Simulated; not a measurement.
# Timings for BNH3OF: PBE, CCSD(T) and more

BNH3OF has 7 atoms, and is taken here as neutral and with spin multiplicity 1. A run at the CCSD(T)/def2-TZVPP level (166 basis functions) took 23 s, on 2 threads of an Intel Xeon Platinum 8488C (Sapphire Rapids). Every run below took under a minute.

Neighbour distances include: B–F 1.33 Å, B–O 1.63 Å, B–N 1.31 Å, O–H 0.97 to 0.98 Å. Single points, computed with an electronic-structure code. Each one ran with 2 threads of an Intel Xeon Platinum 8488C (Sapphire Rapids).

| Method | Basis | Energy (hartree) | Correlation energy (hartree) | HOMO–LUMO gap (eV) | Wall time | Notes |
| --- | --- | --- | --- | --- | --- | --- |
| BLYP-D4 | def2-TZVPP (166 functions) | −256.60833 | – | – | 1.1 s |  |
| PBE-D4 | def2-TZVPP (166 functions) | −256.36923 | – | – | 1.1 s |  |
| B97M-V | def2-TZVPP (166 functions) | −256.58616 | – | – | 3.3 s |  |
| r²SCAN-D4 | def2-TZVPP (166 functions) | −256.52163 | – | – | 1.7 s |  |
| B3LYP-D4 | def2-TZVPP (166 functions) | −256.65847 | – | – | 1.3 s |  |
| PBE0-D4 | def2-TZVPP (166 functions) | −256.37281 | – | 6.59 | 1.2 s |  |
| ωB97M-V | def2-TZVPP (166 functions) | −256.56957 | – | – | 3.4 s |  |
| PBE-QIDH | def2-TZVPP (166 functions) | −256.33773 | – | – | 2.3 s | 4 frozen orbitals |
| MP2 | def2-QZVPP (318 functions) | −256.23640 | −0.87586 | – | 10 s | 4 frozen orbitals |
| RPA@PBE | def2-TZVPP (166 functions) | −256.54273 | −1.23849 | – | 2.9 s | 4 frozen orbitals |
| CCSD(T) | def2-TZVPP (166 functions) | −256.19759 | −0.84916 | – | 23 s | 4 frozen orbitals |

At the same numerical settings on the same kind of machine, PBE-QIDH/def2-TZVPP took about 2.2 times as long as PBE-D4/def2-TZVPP, RPA@PBE/def2-TZVPP about 2.7 times and CCSD(T)/def2-TZVPP about 22 times. No ratio to PBE-D4/def2-TZVPP is drawn for MP2/def2-QZVPP, since the runs differ in settings.

The CCSD(T)/def2-TZVPP run was launched with `dft run in.yaml --threads 2 --pin off --events-out ev --progress --plain --max-ram 4352MiB`.

Times are wall-clock times, each measured once on a shared host, where other jobs can slow it. The times of the program are those of a development build of December 2026. Unless noted, its times include a search for a lower state from other starts. Results belong to these settings; their convergence is not shown here.
